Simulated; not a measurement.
# How long does PBE0 take for Al7As7?

Al7As7 has 14 atoms, and is taken here with a charge of +1 and with spin multiplicity 2. A run at the PBE0-D4/def2-TZVP level (595 basis functions) took 14 s, on one NVIDIA H100 GPU and 2 threads of an AMD EPYC 7R13 (Zen 3). Every run below took under a minute.

Neighbour distances: As–As 2.65 Å, Al–As 2.35 to 2.56 Å, Al–Al 2.64 to 2.90 Å. Single points, computed with an electronic-structure code. Settings: def2-TZVP (595 functions); unrestricted; no search from other starts; density fitting. Each run used one NVIDIA H100 GPU and 2 threads of an AMD EPYC 7R13 (Zen 3).
- PBE-D4 (started from an earlier run): 13 s; energy −17345.22589 hartree
- LC-ωPBE (started from an earlier run): 18 s; energy −17345.58081 hartree
- PBE0-D4: 14 s; energy −17345.79708 hartree

No ratio to PBE-D4 is drawn for LC-ωPBE or PBE0-D4, because of different settings or a start from an earlier run.

The PBE0-D4 run was launched with `dft run in.yaml --threads 2 --pin off --events-out ev --progress --plain --max-ram 32768MiB --backend cuda --devices 0, --max-vram 18GiB`.

Times are wall-clock times, each measured once on a host shared with other jobs, which makes it rough. Other jobs may have used the GPU too. The program was a development build of December 2026, and later builds may differ in speed. Results belong to these settings; their convergence is not shown here.
